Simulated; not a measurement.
# What r²SCAN and HSE06 cost for C63N

The system is a supercell of composition C63N with a charge of +2 per cell. A run at the HSE06 level (64 atoms, 1×1×1 shifted k mesh) needed 25 s, on one NVIDIA H100 GPU and 2 threads of an AMD EPYC 7R13 (Zen 3).

Cell: 64 atoms, edges of 7.108 Å, angles of 90°, 5.61 Å³ per atom. Single points with forces, populations and analysis of states, computed with an electronic-structure code. Settings: a 1×1×1 shifted k mesh; spin-polarised; symmetry off. Each one ran with one NVIDIA H100 GPU and 2 threads of an AMD EPYC 7R13 (Zen 3).

| Method | Basis | Gap (eV) | Largest force (eV/Å) | Net moment (μB) | Wall time |
| --- | --- | --- | --- | --- | --- |
| r²SCAN | PAW, 500 eV | 0.14 | 0.166 | 1.00 | 11 s |
| HSE06 | PAW, 420 eV | 0.59 | 0.090 | 1.00 | 25 s |

No cost ratio is given, since the runs differ in settings. At one k point in this cell, the results of HSE06 may be off.

The HSE06 run was launched with `dft run in.yaml --threads 2 --pin off --max-ram 20900MiB --runs-dir r --events-out ev --progress --plain --backend cuda --devices 0, --max-vram 18GiB`.

Each time is the wall time of a single run on a host shared with other jobs, which makes it rough. Other jobs may have used the GPU too. The times of the program are those of a development build of December 2026. With spin, its times can include a search for a lower state. Gaps lie between the cell's highest filled and lowest empty level on the k mesh. The 1×1×1 mesh is coarse, and a denser one would cost more. Results belong to these settings; their convergence is not shown here.
